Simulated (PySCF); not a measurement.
# How long does r²SCAN take for YH4?

YH4 has 5 atoms, and is taken here with a charge of −1 and with spin multiplicity 1. A run at the r²SCAN level (51 basis functions) took 1.4 s in PySCF, on 2 threads of an Arm Neoverse V2, building on an earlier run. Every run below took under ten seconds.

Neighbour distances: Y–H 2.06 Å. Single points with forces, computed with PySCF 2.14.0. Settings: Y def2-SVP with ECP28, H def2-SVP (51 functions); density fitting; started from an earlier run. Each one ran with 2 threads of an Arm Neoverse V2.
- BP86: 1.0 s; energy −40.74769 hartree, HOMO–LUMO gap 4.08 eV
- r²SCAN: 1.4 s; energy −40.69365 hartree, HOMO–LUMO gap 4.65 eV

No cost ratio is given, because of a start from an earlier run.

The r²SCAN run was launched with `OMP_NUM_THREADS=2 python run.py`.

Each time is the wall time of a single run on a host shared with other jobs, which makes it rough. Results belong to these settings; their convergence is not shown here.
